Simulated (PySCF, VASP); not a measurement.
C2H2S at 4 levels of theory: results, times and hardware

The system is C2H2S in a periodic box. A run at the G₀W₀@PBE0 level (5 atoms, 1×1×1 k mesh) finished in 23 s in PySCF, on 2 threads of an Intel Xeon at 2.7 GHz, building on an earlier run.

Cell: 5 atoms, edges of 14.000, 11.000 and 10.000 Å, angles of 90°. Single points, computed with PySCF 2.14.0. Settings: Gaussian basis pob-tzvp-rev2 (all-electron); a 1×1×1 k mesh; no spin polarisation; integrals read from an earlier run. Each run used 2 threads of an Intel Xeon at 2.7 GHz.

Method     Gap (eV)  Correlation energy (eV/atom)  Wall time  Notes
RPA@PBE    –         −2.971                        26 s       7 frozen bands; time includes a second solve with a finite-size correction
G₀W₀@PBE0  11.68     –                             23 s       7 frozen bands

No cost ratio is given, because of a start from an earlier run. The 11.68 eV of G₀W₀@PBE0 is a quasiparticle gap; its starting point has 7.22 eV.

The cell is the same as above. Single points with forces and stress, computed with VASP 6.6.1. Settings: plane waves to 520 eV with PAW (C, H, S); a 1×1×1 k mesh; no spin polarisation. Each one ran with 1 MPI rank on an Intel Xeon 6975P-C (Granite Rapids).

Method  Gap (eV)  Largest force (eV/Å)  Notes
PBE     4.45      1.140
B3LYP   5.97      0.216                 PRECFOCK = Fast

The gap is 1.52 eV wider with B3LYP than with PBE.

The G₀W₀@PBE0 run was launched with:
    OMP_NUM_THREADS=2 python -u run.py > log

Times are wall-clock times, each measured once on a host shared with other jobs, which makes it rough. Gaps lie between the cell's highest filled and lowest empty level on the k mesh. The results hold for the settings shown, and need not be converged.
